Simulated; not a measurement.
Timings for CH4AlCl5Sn: PBE, CCSD(T) and more

CH4AlCl5Sn has 12 atoms, and is taken here as neutral and with spin multiplicity 1. A run at the CCSD(T)/def2-TZVPP level (389 basis functions) needed 29 s, on one NVIDIA H100 GPU and 4 threads of an AMD EPYC 7R13 (Zen 3). Every run below took under a minute.

Neighbour distances include: Sn–Cl 2.31 Å, Sn–C 2.12 Å, Al–Cl 2.08 Å, Al–H 1.56 Å. No bond of normal length joins AlHCl2 and CH3Cl3Sn, which come within 2.95 Å. The geometry need not be a minimum. Single points, computed with an electronic-structure code. Settings: core potential. Each one ran with one NVIDIA H100 GPU and 4 threads of an AMD EPYC 7R13 (Zen 3).

Method     Basis                       Energy (hartree)  Correlation energy (hartree)  HOMO–LUMO gap (eV)  Wall time  Notes
LDA        def2-TZVPP (389 functions)  −2789.41057       –                             –                   7.5 s
PBE-D4     def2-TZVPP (389 functions)  −2797.49540       –                             –                   6.0 s
B97M-V     def2-TZVPP (389 functions)  −2797.98242       –                             –                   8.5 s
r²SCAN-D4  def2-TZVPP (389 functions)  −2798.51030       –                             –                   9.0 s
B3LYP-D4   def2-TZVPP (389 functions)  −2798.81630       –                             –                   7.0 s
PBE0-D4    def2-TZVPP (389 functions)  −2797.72238       –                             7.07                11 s
ωB97M-V    def2-TZVPP (389 functions)  −2798.42914       –                             –                   10 s
PBE-QIDH   def2-TZVPP (389 functions)  −2797.00854       –                             –                   11 s       35 frozen orbitals
MP2        def2-QZVPP (679 functions)  −2795.27296       −1.84643                      –                   11 s       35 frozen orbitals
RPA@PBE    def2-TZVPP (389 functions)  −2795.67480       −2.42953                      –                   9.5 s      35 frozen orbitals
CCSD(T)    def2-TZVPP (389 functions)  −2795.01799       −1.66702                      –                   29 s       35 frozen orbitals

No ratio to PBE-D4/def2-TZVPP is drawn for the higher levels, because of different settings or a GPU on a shared host.

The CCSD(T)/def2-TZVPP run was launched with:
    dft run in.yaml --threads 4 --pin off --events-out ev --progress --plain --max-ram 66560MiB --backend cuda --devices 0, --max-vram 37GiB

Each time is the wall time of a single run on a shared host, where other jobs can slow it. Other jobs may have used the GPU too. The times of the program are those of a development build of December 2026. Unless noted, its times include a search for a lower state from other starts. Results belong to these settings; their convergence is not shown here.
